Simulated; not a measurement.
# CH5AlN2O at 8 levels of theory: results, times and hardware

CH5AlN2O (SMILES N=C(O)[NH][AlH2]) has 10 atoms, and is taken here as neutral and with spin multiplicity 1. A run at the CCSD(T)/def2-TZVPP level (236 basis functions) finished in 73 s, on 4 threads of an Arm Neoverse V2.

Neighbour distances include: Al–N 1.79 Å, C–O 1.35 Å, C–N 1.27 to 1.38 Å, Al–H 1.58 Å. Single points, run with an electronic-structure code. Each run used 4 threads of an Arm Neoverse V2.

| Method | Basis | Energy (hartree) | Correlation energy (hartree) | HOMO–LUMO gap (eV) | Dipole (D) | Wall time | Notes |
| --- | --- | --- | --- | --- | --- | --- | --- |
| PBE-D4 | def2-TZVPP (236 functions) | −468.01423 | – | 3.68 | 1.85 | 1.8 s | also forces |
| r²SCAN-D4 | def2-TZVPP (236 functions) | −468.25957 | – | 4.25 | 1.94 | 3.3 s | also forces |
| PBE0-D4 | def2-TZVPP (236 functions) | −468.04105 | – | 5.70 | – | 1.9 s |  |
| ωB97M-V | def2-TZVPP (236 functions) | −468.31098 | – | 9.60 | 2.02 | 7.5 s | also forces |
| ωB97X-V | def2-TZVPP (236 functions) | −468.29171 | – | 9.96 | – | 5.5 s |  |
| B2PLYP | def2-TZVPP (236 functions) | −468.12116 | – | – | – | 3.6 s | 9 frozen orbitals |
| MP2 | def2-QZVPP (448 functions) | −467.56217 | −0.94804 | – | – | 12 s | 9 frozen orbitals |
| CCSD(T) | def2-TZVPP (236 functions) | −467.54288 | −0.94658 | – | – | 73 s | 9 frozen orbitals |

At the same numerical settings on the same kind of machine, r²SCAN-D4/def2-TZVPP took about 1.9 times as long as PBE-D4/def2-TZVPP, and ωB97M-V/def2-TZVPP about 4.3 times. No ratio to PBE-D4/def2-TZVPP is drawn for the other higher levels, since the runs differ in settings.

The CCSD(T)/def2-TZVPP run was launched with `dft run in.yaml --threads 4 --pin off --events-out ev --progress --plain --max-ram 10444MiB`.

Times are wall-clock times, each measured once on a host shared with other jobs, which makes it rough. The program was a development build of December 2026, and later builds may differ in speed. Unless noted, its times include a search for a lower state from other starts. Results belong to these settings; their convergence is not shown here.
